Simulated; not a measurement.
# C5H9FS: results and run times by method

C5H9FS (SMILES CCSC(C)=CF) has 16 atoms, and is taken here as neutral and with spin multiplicity 1. A run at the r²SCAN-D4/def2-SVP level (147 basis functions) finished in 2.0 s, on 4 threads of an Arm Neoverse V1. Every run below took under ten seconds.

Neighbour distances: C–S 1.77 to 1.83 Å, C–F 1.35 Å, C–C 1.33 to 1.52 Å, C–H 1.08 to 1.09 Å. Single points, run with an electronic-structure code. Each one ran with 4 threads of an Arm Neoverse V1.

| Method | Basis | Energy (hartree) | Wall time | Notes |
| --- | --- | --- | --- | --- |
| r²SCAN-D4 | def2-SVP (147 functions) | −693.42188 | 2.0 s | no search from other starts |
| HF | STO-3G (48 functions) | −683.45657 | 0.20 s |  |

No ratio is drawn from the two times, since the runs differ in settings.

The r²SCAN-D4/def2-SVP run was launched with `dft run input.yaml --threads 4 --pin off --max-ram 7830MiB --events-out events.jsonl --progress --plain --runs-dir runs`.

Times are wall-clock times, each measured once on a shared host, where other jobs can slow it. The times of the program are those of a development build of December 2026. Unless noted, its times include a search for a lower state from other starts. The results hold for the settings shown, and need not be converged.
